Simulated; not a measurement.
# C3H9OSb: results and run times by method

C3H9OSb (SMILES CC[O][SbH][CH3]) has 14 atoms, and is taken here as neutral and with spin multiplicity 1. A run at the CCSD(T)/def2-TZVPP level (300 basis functions) needed 12 s, on one NVIDIA H100 GPU and 2 threads of an AMD EPYC 7R13 (Zen 3). Every run below took under a minute.

Neighbour distances include: Sb–O 1.96 Å, C–Sb 2.16 Å, C–O 1.41 Å, C–C 1.51 Å. Single points, run with an electronic-structure code. Settings: core potential. Each run used one NVIDIA H100 GPU and 2 threads of an AMD EPYC 7R13 (Zen 3).

| Method | Basis | Energy (hartree) | Correlation energy (hartree) | HOMO–LUMO gap (eV) | Dipole (D) | Wall time | Notes |
| --- | --- | --- | --- | --- | --- | --- | --- |
| PBE-D4 | def2-TZVPP (300 functions) | −435.03940 | – | 4.49 | 1.44 | 6.0 s | also forces |
| r²SCAN-D4 | def2-TZVPP (300 functions) | −435.26974 | – | 5.03 | 1.52 | 4.1 s | also forces |
| PBE0-D4 | def2-TZVPP (300 functions) | −435.06998 | – | 6.51 | – | 2.1 s |  |
| ωB97M-V | def2-TZVPP (300 functions) | −435.14752 | – | 10.34 | 1.56 | 6.0 s | also forces |
| ωB97X-V | def2-TZVPP (300 functions) | −435.20983 | – | 10.67 | – | 6.5 s |  |
| B2PLYP | def2-TZVPP (300 functions) | −434.91090 | – | – | – | 6.0 s | 8 frozen orbitals |
| MP2 | def2-QZVPP (580 functions) | −434.46617 | −1.41873 | – | – | 5.5 s | 8 frozen orbitals |
| CCSD(T) | def2-TZVPP (300 functions) | −434.23790 | −1.20280 | – | – | 12 s | 8 frozen orbitals |

No ratio to PBE-D4/def2-TZVPP is drawn for the higher levels, because of different settings or a GPU on a shared host. A busy host probably lengthened the run of PBE-D4/def2-TZVPP.

The CCSD(T)/def2-TZVPP run was launched with `dft run in.yaml --threads 2 --pin off --events-out ev --progress --plain --max-ram 22528MiB --backend cuda --devices 0, --max-vram 18GiB`.

Times are wall-clock times, each measured once on a shared host, where other jobs can slow it. Other jobs may have used the GPU too. The program was a development build of December 2026, and later builds may differ in speed. Unless noted, its times include a search for a lower state from other starts. The results hold for the settings shown, and need not be converged.
